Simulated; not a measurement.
# The cost of calculations on C5H6S

C5H6S (SMILES C#CCC1CS1) has 12 atoms, and is taken here as neutral and with spin multiplicity 1. A run at the r²SCAN-D4/def2-SVP level (118 basis functions) needed 1.4 s, on 4 threads of an Arm Neoverse V1. Every run below took under ten seconds.

Neighbour distances: C–S 1.80 to 1.81 Å, C–C 1.20 to 1.51 Å, C–H 1.05 to 1.10 Å. Single points, run with an electronic-structure code. Hardware for each run: 4 threads of an Arm Neoverse V1.
- r²SCAN-D4 (def2-SVP, 118 functions; no search from other starts): 1.4 s; energy −591.82262 hartree
- HF (STO-3G, 40 functions): 0.14 s; energy −583.57496 hartree

No cost ratio is given, since the runs differ in settings.

The r²SCAN-D4/def2-SVP run was launched with `dft run input.yaml --threads 4 --pin off --max-ram 8700MiB --events-out events.jsonl --progress --plain --runs-dir runs`.

Times are wall-clock times, each measured once on a shared host, where other jobs can slow it. The times of the program are those of a development build of December 2026. Unless noted, its times include a search for a lower state from other starts. Results belong to these settings; their convergence is not shown here.
